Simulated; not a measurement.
# How long does CCSD(T) take for InBHOCl?

InBHOCl (SMILES Cl[B]1[O][InH]1) has 5 atoms, and is taken here as neutral and with spin multiplicity 1. A run at the CCSD(T)/def2-TZVP level (155 basis functions) finished in 2.6 min, on 1 thread of an AMD EPYC (Zen 3). Every run below took under five minutes.

Neighbour distances include: In–O 2.46 Å, In–B 2.31 Å, B–Cl 1.74 Å, B–O 1.26 Å. Single points, computed with an electronic-structure code. Settings: core potential. Hardware for each run: 1 thread of an AMD EPYC (Zen 3).

| Method | Basis | Energy (hartree) | Correlation energy (hartree) | HOMO–LUMO gap (eV) | Dipole (D) | Wall time | Notes |
| --- | --- | --- | --- | --- | --- | --- | --- |
| PBE0 | def2-TZVPD (188 functions) | −750.86454 | – | 4.35 | 2.93 | 25 s | also forces |
| CCSD(T) | def2-TZVP (155 functions) | −749.79049 | −0.84547 | – | – | 2.6 min | 11 frozen orbitals |

No cost ratio is given, since the runs differ in settings.

The CCSD(T)/def2-TZVP run was launched with `dft run input.yaml --threads 1 --pin off --max-ram 2610MiB --events-out events.jsonl --progress --plain --runs-dir runs`.

Each time is the wall time of a single run on a host shared with other jobs, which makes it rough. The program was a development build of December 2026, and later builds may differ in speed. Unless noted, its times include a search for a lower state from other starts. Results belong to these settings; their convergence is not shown here.
